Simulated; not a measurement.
# RbH: results and run times by method

The system is a crystal of composition RbH. A run at the r²SCAN level (2 atoms, 8×8×8 k mesh) needed 8.0 s, on 1 thread of an AMD EPYC 7R43 (Zen 3), building on an earlier run. Every run below took under a minute.

Cell: 2 atoms, space group I-4m2, edges of 4.639 Å, angles of 119.1°, 119.1° and 91.6°, 35.77 Å³ per atom. Single points, computed with an electronic-structure code. Settings: an 8×8×8 k mesh; no spin polarisation. Hardware for each run: 1 thread of an AMD EPYC 7R43 (Zen 3).

| Method | Basis | Gap (eV) | Pressure (GPa) | Wall time | Notes |
| --- | --- | --- | --- | --- | --- |
| PBE | PAW, 420 eV | 3.38 | 0.0 | 24 s | also forces, stress, bands on a path, DOS, Bader charges, populations and fields on a grid |
| r²SCAN | PAW, 500 eV | 3.72 | – | 8.0 s | started from an earlier run; also analysis of states |

No ratio is drawn from the two times, since the runs differ in settings.

The r²SCAN run was launched with `dft run input.yaml --threads 1 --pin off --max-ram 2560MiB --backend cpu --events-out ev --progress --plain --runs-dir out`.

Each time is the wall time of a single run on a host shared with other jobs, which makes it rough. The times of the program are those of a development build of December 2026. Gaps are read on the k mesh, which can miss the band edges. Results belong to these settings; their convergence is not shown here.
